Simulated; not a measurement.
# Timings for GeSiNHF2: HF and r²SCAN

GeSiNHF2 has 6 atoms, and is taken here as neutral and with spin multiplicity 1. A run at the r²SCAN-D4/def2-SVP level (97 basis functions) took 1.9 s, on 1 thread of an Intel Xeon 6975P-C (Granite Rapids).

Neighbour distances: Ge–F 1.88 Å, Ge–N 2.38 Å, Si–N 1.62 Å, N–H 1.01 Å. Single points, run with an electronic-structure code. Each one ran with 1 thread of an Intel Xeon 6975P-C (Granite Rapids).

| Method | Basis | Energy (hartree) | HOMO–LUMO gap (eV) | Wall time | Notes |
| --- | --- | --- | --- | --- | --- |
| r²SCAN-D4 | def2-SVP (97 functions) | −2620.89045 | 3.39 | 1.9 s | no search from other starts |
| HF | STO-3G (43 functions) | −2587.67000 | – | 0.30 s |  |

No cost ratio is given, since the runs differ in settings.

The r²SCAN-D4/def2-SVP run was launched with `dft run input.yaml --threads 1 --pin off --max-ram 2610MiB --events-out events.jsonl --progress --plain --runs-dir runs`.

Times are wall-clock times, each measured once on a shared host, where other jobs can slow it. The program was a development build of December 2026, and later builds may differ in speed. Unless noted, its times include a search for a lower state from other starts. Results belong to these settings; their convergence is not shown here.
